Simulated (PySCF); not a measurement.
# Timings for C3H3N2: r²SCAN, PBE0 and more

C3H3N2 (SMILES [c-]1ncc[nH]1) has 8 atoms, and is taken here with a charge of −1 and with spin multiplicity 1. A run at the PBE0-D3(BJ)/ma-def2-TZVP level (193 basis functions) finished in 7.0 s in PySCF, on 1 thread of an Arm Neoverse V1.

Neighbour distances: C–N 1.36 to 1.39 Å, C–C 1.38 Å, N–H 1.01 Å, C–H 1.09 Å. Single points, computed with PySCF 2.14.0 (with in-house routines). Settings: ma-def2-TZVP (193 functions); density fitting.
- r²SCAN-D3(BJ): 26 s on 1 thread of an Arm Neoverse V1; energy −225.54509 hartree, HOMO–LUMO gap 2.42 eV
- PBE0-D3(BJ) (continuum solvent, toluene): 7.0 s on 1 thread of an Arm Neoverse V1; energy −225.47271 hartree, HOMO–LUMO gap 4.57 eV
- ωB97X-D3(BJ): 8.4 s on 1 thread of an Intel Xeon Platinum 8259CL (Cascade Lake); energy −225.75151 hartree, HOMO–LUMO gap 6.67 eV

No ratio to r²SCAN-D3(BJ) is drawn for PBE0-D3(BJ) or ωB97X-D3(BJ), since the runs differ in hardware or settings. The highest filled level lies above zero in at least one run, where the extra charge is then held only by the finite basis.

Each time is the wall time of a single run on a host shared with other jobs, which makes it rough. Results belong to these settings; their convergence is not shown here.
